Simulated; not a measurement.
# What PBE and CCSD(T) cost for SiClF

SiClF has 3 atoms, and is taken here as neutral and with spin multiplicity 5, which need not be its ground state. A run at the CCSD(T)/def2-TZVPP level (115 basis functions) needed 18 s, on one NVIDIA H100 GPU and 2 threads of an AMD EPYC 7R13 (Zen 3). Every run below took under a minute.

Neighbour distances: Si–Cl 2.04 Å, Si–F 1.60 Å. Single points, run with an electronic-structure code.

| Method | Basis | Energy (hartree) | Correlation energy (hartree) | Wall time | Hardware | Notes |
| --- | --- | --- | --- | --- | --- | --- |
| PBE | cc-pVDZ (50 functions) | −848.78636 | – | 9.0 s | 1 thread, Arm Neoverse V1 | unrestricted |
| r²SCAN | cc-pVDZ (50 functions) | −849.11921 | – | 20 s | 1 thread, Arm Neoverse V1 | unrestricted |
| HF | cc-pVDZ (50 functions) | −847.58866 | – | 2.8 s | 1 thread, Arm Neoverse V1 | unrestricted |
| B3LYP | cc-pVDZ (50 functions) | −849.23144 | – | 4.2 s | 1 thread, Arm Neoverse V1 | unrestricted |
| PBE0 | cc-pVDZ (50 functions) | −848.84255 | – | 4.4 s | 1 thread, Arm Neoverse V1 | unrestricted |
| ωB97M-V | cc-pVDZ (50 functions) | −849.12420 | – | 22 s | 1 thread, Arm Neoverse V1 | unrestricted |
| B2PLYP | cc-pVDZ (50 functions) | −848.85668 | – | 6.0 s | 1 thread, Arm Neoverse V1 | 11 frozen orbitals; unrestricted |
| MP2 | cc-pVDZ (50 functions) | −847.93806 | −0.34940 | 4.9 s | 1 thread, Arm Neoverse V1 | 11 frozen orbitals; unrestricted; also forces |
| RPA@PBE | cc-pVDZ (50 functions) | −848.14030 | −0.62134 | 13 s | 1 thread, Arm Neoverse V1 | 11 frozen orbitals; unrestricted |
| CCSD(T) | def2-TZVPP (115 functions) | −848.20334 | −0.52564 | 18 s | 1 × NVIDIA H100 + 2 threads, AMD EPYC 7R13 (Zen 3) | 11 frozen orbitals; unrestricted |
| CCSDT(Q) | STO-3G (23 functions) | −837.86030 | −0.02067 | 18 s | 1 thread, Arm Neoverse V1 | 11 frozen orbitals; restricted open-shell; also forces |

No ratio to PBE/cc-pVDZ is drawn for the higher levels, because of different hardware or settings or searches for a lower state.

The CCSD(T)/def2-TZVPP run was launched with `dft run in.yaml --threads 2 --pin off --events-out ev --progress --plain --max-ram 24576MiB --backend cuda --devices 0, --max-vram 18GiB`.

Each time is the wall time of a single run on a shared host, where other jobs can slow it. Other jobs may have used the GPU too. The program was a development build of December 2026, and later builds may differ in speed. Unless noted, its times include a search for a lower state from other starts. The results hold for the settings shown, and need not be converged.
